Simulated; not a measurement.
# Timings for CH6Si2Te: HF and r²SCAN

CH6Si2Te has 10 atoms, and is taken here as neutral and with spin multiplicity 1. A run at the r²SCAN-D4/def2-SVP level (106 basis functions) finished in 1.9 s, on 2 threads of an Intel Xeon at 2.7 GHz.

Neighbour distances: Si–Te 2.34 Å, Si–C 1.89 to 1.92 Å, Si–H 1.47 to 1.50 Å, C–H 1.09 Å. No bond of normal length joins CH4Si2Te, H and H, which come within 0.79 Å. Single points, run with an electronic-structure code. Each one ran with 2 threads of an Intel Xeon at 2.7 GHz.

| Method | Basis | Energy (hartree) | Wall time | Notes |
| --- | --- | --- | --- | --- |
| r²SCAN-D4 | def2-SVP (106 functions) | −888.44261 | 1.9 s | no search from other starts; core potential |
| HF | STO-3G (56 functions) | −7159.12091 | 1.1 s |  |

No cost ratio is given, since the runs differ in settings.

The r²SCAN-D4/def2-SVP run was launched with `dft run input.yaml --threads 2 --pin off --max-ram 4350MiB --events-out events.jsonl --progress --plain --runs-dir runs`.

Each time is the wall time of a single run on a shared host, where other jobs can slow it. The times of the program are those of a development build of December 2026. Unless noted, its times include a search for a lower state from other starts. Results belong to these settings; their convergence is not shown here.
